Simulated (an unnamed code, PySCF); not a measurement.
# What r²SCAN cost for C3H12B2N2

C3H12B2N2 (SMILES [BH2-]1[NH2+][BH2-][NH+]1C1CC1) has 19 atoms, and is taken here as neutral and with spin multiplicity 1.

Neighbour distances include: C–N 1.45 Å, C–C 1.49 to 1.50 Å, B–N 1.59 to 1.60 Å, N–H 1.01 Å. Single points, run with the unnamed code. Each run used 4 threads of an Arm Neoverse V1.
- r²SCAN-D4 (def2-SVP, 158 functions; no search from other starts): 2.4 s; energy −280.41348 hartree
- HF (STO-3G, 47 functions): 0.22 s; energy −275.53789 hartree

No ratio is drawn from the two times, since the runs differ in settings.

Another geometry was used too. Neighbour distances include: C–N 1.45 Å, B–N 1.59 to 1.60 Å, C–C 1.49 to 1.50 Å, N–H 1.01 Å. NMR calculation, run with PySCF 2.14.0 (with in-house routines). Settings: pcSseg-1 (179 functions); density fitting; PBE0. Result: mean C shielding 172.8 ppm, mean H shielding 29.81 ppm, HOMO–LUMO gap 8.76 eV.

The r²SCAN-D4/def2-SVP run was launched with `dft run input.yaml --threads 4 --pin off --max-ram 7830MiB --events-out events.jsonl --progress --plain --runs-dir runs`.

Each time is the wall time of a single run on a shared host, where other jobs can slow it. The unnamed code was a development build of December 2026, and later builds may differ in speed. Unless noted, its times include a search for a lower state from other starts. Results belong to these settings; their convergence is not shown here.
